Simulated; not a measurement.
# The cost of calculations on C4H7NO

C4H7NO (SMILES CC=NC(C)=O) has 13 atoms, and is taken here as neutral and with spin multiplicity 1. A run at the CCSD(T)/def2-TZVPP level (284 basis functions) took 5.3 min, on 4 threads of an Arm Neoverse V1. Every run below took under ten minutes.

Neighbour distances: C–O 1.21 Å, C–N 1.26 to 1.41 Å, C–C 1.48 to 1.50 Å, C–H 1.09 to 1.10 Å. Single points, computed with an electronic-structure code. Each one ran with 4 threads of an Arm Neoverse V1.

| Method | Basis | Energy (hartree) | Correlation energy (hartree) | HOMO–LUMO gap (eV) | Dipole (D) | Wall time | Notes |
| --- | --- | --- | --- | --- | --- | --- | --- |
| LDA | def2-TZVPP (284 functions) | −284.27710 | – | 3.40 | – | 1.4 s |  |
| revPBE-D4 | def2-TZVPP (284 functions) | −286.66674 | – | 3.49 | – | 2.2 s |  |
| B97M-V | def2-TZVPP (284 functions) | −286.69317 | – | 4.23 | – | 10 s |  |
| r²SCAN-D4 | def2-TZVPP (284 functions) | −286.55862 | – | 3.95 | 2.93 | 5.0 s | also forces |
| HSE06-D4 | def2-TZVPP (284 functions) | −286.37473 | – | 5.33 | – | 3.4 s |  |
| PBE0-D4 | def2-TZVPP (284 functions) | −286.39064 | – | 6.12 | – | 3.1 s |  |
| r²SCANh-D4 | def2-TZVPP (284 functions) | −286.54271 | – | 4.95 | – | 5.0 s |  |
| B2PLYP | def2-TZVPP (284 functions) | −286.48522 | – | – | – | 7.0 s | 6 frozen orbitals |
| MP2 | def2-QZVPP (552 functions) | −286.14016 | −1.15874 | – | – | 31 s | 6 frozen orbitals |
| RPA@PBE | def2-TZVPP (284 functions) | −286.64332 | −1.74159 | – | – | 6.5 s | 6 frozen orbitals |
| CCSD(T) | def2-TZVPP (284 functions) | −286.13802 | −1.16961 | – | – | 5.3 min | 6 frozen orbitals |

On like hardware and at like settings, B2PLYP/def2-TZVPP took about 5.0 times as long as LDA/def2-TZVPP, RPA@PBE/def2-TZVPP about 4.7 times and CCSD(T)/def2-TZVPP about 230 times. No ratio to LDA/def2-TZVPP is drawn for r²SCAN-D4/def2-TZVPP or MP2/def2-QZVPP, since the runs differ in settings.

Each time is the wall time of a single run on a shared host, where other jobs can slow it. The times of the program are those of a development build of December 2026. Unless noted, its times include a search for a lower state from other starts. The results hold for the settings shown, and need not be converged.
